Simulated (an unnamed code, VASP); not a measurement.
# Timings for GdAu2: PBE, PBE0 and more

The system is a crystal of composition GdAu2.

Starting cell: 3 atoms, space group I4/mmm, edges of 5.264 Å, angles of 138.1°, 138.1° and 60.7°, 21.45 Å³ per atom. Relaxations of cell and atoms, run with the unnamed code. Further output: populations. Settings: an 18×18×18 k mesh; spin-polarised.

| Method | Basis | Relaxed volume (Å³/atom) | Gap (eV) | Net moment (μB) | Wall time | Hardware |
| --- | --- | --- | --- | --- | --- | --- |
| PBE | PAW, 420 eV | 21.92 | none | 7.05 | 7.0 min | 1 thread, Intel Xeon 6975P-C (Granite Rapids) |
| r²SCAN | PAW, 500 eV | 21.42 | none | 7.21 | 25 min | 1 thread, Arm Neoverse V2 |

No ratio is drawn from the two times, since the runs differ in hardware and settings.

Another cell: 3 atoms, space group I4/mmm, edges of 3.785, 3.785 and 5.331 Å, angles of 69.2°, 69.2° and 90°, 22.02 Å³ per atom. Single point with forces, stress, populations and fields on a grid, computed with VASP 6.6.1. Settings: plane waves to 520 eV with PAW (Au, Gd); a 3×3×2 k mesh; spin-polarised; symmetry off; PBE0 with 1 MPI rank on an Intel Xeon 6975P-C (Granite Rapids). Result: no gap, pressure −3.1 GPa, largest force 0.135 eV/Å, net moment 7.11 μB.

Each step of the PBE0 run was launched with `mpirun -np 1 vasp_std > vasp.out`.

Each time is the wall time of a single run on a shared host, where other jobs can slow it. The unnamed code was a development build of December 2026, and later builds may differ in speed. With spin, its times can include a search for a lower state. The 3×3×2 mesh is coarse, and a denser one would cost more. Some runs may not have reached the lowest state. Results belong to these settings; their convergence is not shown here.
